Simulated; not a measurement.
Timings for C2H10GeSi: PBE, CCSD(T) and more

C2H10GeSi (SMILES C[SiH](C)[GeH3]) has 14 atoms, and is taken here as neutral and with spin multiplicity 1. A run at the CCSD(T)/def2-TZVPP level (292 basis functions) took 8.5 s, on one NVIDIA H100 GPU and 2 threads of an AMD EPYC 7R13 (Zen 3). Every run below took under ten seconds.

Neighbour distances include: Ge–Si 2.38 Å, Si–C 1.88 Å, Ge–H 1.54 Å, Si–H 1.49 Å. Single points, computed with an electronic-structure code. Each one ran with one NVIDIA H100 GPU and 2 threads of an AMD EPYC 7R13 (Zen 3).

Method     Basis                       Energy (hartree)  Correlation energy (hartree)  HOMO–LUMO gap (eV)  Dipole (D)  Wall time  Notes
PBE-D4     def2-TZVPP (292 functions)  −2448.19815       –                             6.34                1.34        3.4 s      also forces
r²SCAN-D4  def2-TZVPP (292 functions)  −2448.69806       –                             6.97                1.36        3.9 s      also forces
B3LYP-D4   def2-TZVPP (292 functions)  −2448.88071       –                             7.80                1.33        4.7 s      also forces
PBE0-D4    def2-TZVPP (292 functions)  −2448.30432       –                             8.22                –           3.6 s
ωB97X-V    def2-TZVPP (292 functions)  −2448.52725       –                             12.37               –           6.0 s
B2PLYP     def2-TZVPP (292 functions)  −2448.20646       –                             –                   –           4.2 s      16 frozen orbitals
MP2        def2-QZVPP (573 functions)  −2447.02131       −1.05044                      –                   –           6.5 s      16 frozen orbitals
CCSD(T)    def2-TZVPP (292 functions)  −2446.75733       −0.84143                      –                   –           8.5 s      16 frozen orbitals

No ratio to PBE-D4/def2-TZVPP is drawn for the higher levels, because of different settings or a GPU on a shared host.

The CCSD(T)/def2-TZVPP run was launched with:
    dft run in.yaml --threads 2 --pin off --events-out ev --progress --plain --max-ram 22528MiB --backend cuda --devices 0, --max-vram 18GiB

Times are wall-clock times, each measured once on a host shared with other jobs, which makes it rough. Other jobs may have used the GPU too. The program was a development build of December 2026, and later builds may differ in speed. Unless noted, its times include a search for a lower state from other starts. The results hold for the settings shown, and need not be converged.
